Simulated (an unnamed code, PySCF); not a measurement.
# Timings for C5H9ClOSi: r²SCAN and more

C5H9ClOSi (SMILES O=CC1C[SiH2]C(Cl)C1) has 17 atoms, and is taken here as neutral and with spin multiplicity 1.

Neighbour distances include: C–Cl 1.80 Å, Si–C 1.91 to 1.92 Å, C–O 1.20 Å, C–C 1.51 to 1.54 Å. Single points, run with the unnamed code. Hardware for each run: 4 threads of an Arm Neoverse V1.
- r²SCAN-D4 (def2-SVP, 165 functions; no search from other starts): 3.9 s; energy −1020.20968 hartree
- HF (STO-3G, 57 functions): 0.32 s; energy −1006.31382 hartree

No cost ratio is given, since the runs differ in settings.

Another geometry was used too. Neighbour distances include: C–Cl 1.80 Å, Si–C 1.90 to 1.93 Å, C–O 1.20 Å, C–C 1.51 to 1.53 Å. NMR calculation with field gradients, run with PySCF 2.14.0 (with in-house routines). Settings: pcSseg-1 (195 functions); density fitting; PBE0. Result: mean C shielding 113.2 ppm, mean H shielding 28.13 ppm, HOMO–LUMO gap 6.73 eV.

The r²SCAN-D4/def2-SVP run was launched with `dft run input.yaml --threads 4 --pin off --max-ram 7830MiB --events-out events.jsonl --progress --plain --runs-dir runs`.

Each time is the wall time of a single run on a shared host, where other jobs can slow it. The times of the unnamed code are those of a development build of December 2026. Unless noted, its times include a search for a lower state from other starts. Results belong to these settings; their convergence is not shown here.
